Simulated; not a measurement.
# How long does PBE-QIDH take for Cs3H4?

Cs3H4 has 7 atoms, and is taken here with a charge of −1 and with spin multiplicity 1. A run at the PBE-QIDH/def2-TZVPD level (132 basis functions) needed 6.0 s, on 4 threads of an Arm Neoverse V2, building on an earlier run. Every run below took under a minute.

Neighbour distances: Cs–Cs 5.07 to 5.08 Å, Cs–H 2.72 to 3.38 Å, H–H 0.76 Å. Single points, computed with an electronic-structure code. Settings: def2-TZVPD (132 functions); no search from other starts; core potential; started from an earlier run. Each one ran with 4 threads of an Arm Neoverse V2.
- PBE-D4 (also forces): 2.4 s; energy −62.81876 hartree, HOMO–LUMO gap 0.03 eV
- r²SCAN-D4: 4.5 s; energy −62.81803 hartree, HOMO–LUMO gap 0.03 eV
- PBE0-D4: 2.7 s; energy −62.79155 hartree, HOMO–LUMO gap 0.31 eV
- ωB97M-V: 25 s; energy −62.54398 hartree, HOMO–LUMO gap 1.16 eV
- PBE-QIDH (no frozen orbitals): 6.0 s; energy −62.59247 hartree

No ratio to PBE-D4 is drawn for the higher levels, since the runs differ in settings. The highest filled level lies above zero in at least one run, where the extra charge is then held only by the finite basis.

The PBE-QIDH run was launched with `dft run in.yaml --threads 4 --pin off --events-out ev --progress --plain --max-ram 3916MiB`.

Each time is the wall time of a single run on a host shared with other jobs, which makes it rough. The times of the program are those of a development build of December 2026. Results belong to these settings; their convergence is not shown here.
